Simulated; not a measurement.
# How long does r²SCAN take for Na2PdH2?

The system is a crystal of composition Na2PdH2. A relaxation of cell and atoms at the r²SCAN level (5 atoms, 16×16×16 k mesh) took 6.1 min, on 1 thread of an Arm Neoverse V1.

Starting cell: 5 atoms, space group I4/mmm, edges of 6.154 Å, angles of 146.7°, 146.7° and 47.8°, 13.99 Å³ per atom. Relaxations of cell and atoms, computed with an electronic-structure code. Settings: a 16×16×16 k mesh; no spin polarisation.

| Method | Basis | Relaxed volume (Å³/atom) | Gap (eV) | Wall time | Hardware |
| --- | --- | --- | --- | --- | --- |
| PBE | PAW, 420 eV | 14.65 | none | 3.8 min | 1 thread, Intel Xeon at 2.5 GHz (Skylake/Cascade Lake) |
| r²SCAN | PAW, 500 eV | 14.10 | none | 6.1 min | 1 thread, Arm Neoverse V1 |

No ratio is drawn from the two times, since the runs differ in hardware and settings.

The r²SCAN run was launched with `dft run input.yaml --threads 1 --pin off --max-ram 2560MiB --backend cpu --events-out ev --progress --plain --runs-dir out`.

Each time is the wall time of a single run on a host shared with other jobs, which makes it rough. The times of the program are those of a development build of December 2026. Results belong to these settings; their convergence is not shown here.
